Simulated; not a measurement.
# The cost of calculations on Na2Fe2S3

The system is a crystal of composition Na2Fe2S3. A run at the r²SCAN level (7 atoms, 12×12×4 k mesh) took 3.5 min, on 1 thread of an Arm Neoverse V1. Every run below took under five minutes.

Cell: 7 atoms, space group P-3m1, edges of 3.586, 3.586 and 11.453 Å, angles of 90°, 90° and 120°, 18.23 Å³ per atom. Single points with forces and stress, run with an electronic-structure code. Settings: no spin polarisation. Each run used 1 thread of an Arm Neoverse V1.
- PBE (plane waves to 420 eV with PAW; 6×6×2 mesh): 4.2 s; no gap, pressure 0.0 GPa, largest force 0.086 eV/Å
- r²SCAN (plane waves to 500 eV with PAW; 12×12×4 mesh; also bands on a path, DOS, Bader charges, populations and fields on a grid): 3.5 min; no gap, pressure −1.8 GPa, largest force 0.372 eV/Å

No ratio is drawn from the two times, since the runs differ in settings.

The r²SCAN run was launched with `dft run input.yaml --threads 1 --pin off --max-ram 2560MiB --backend cpu --events-out ev --progress --plain --runs-dir out`.

Times are wall-clock times, each measured once on a host shared with other jobs, which makes it rough. The times of the program are those of a development build of December 2026. The results hold for the settings shown, and need not be converged.
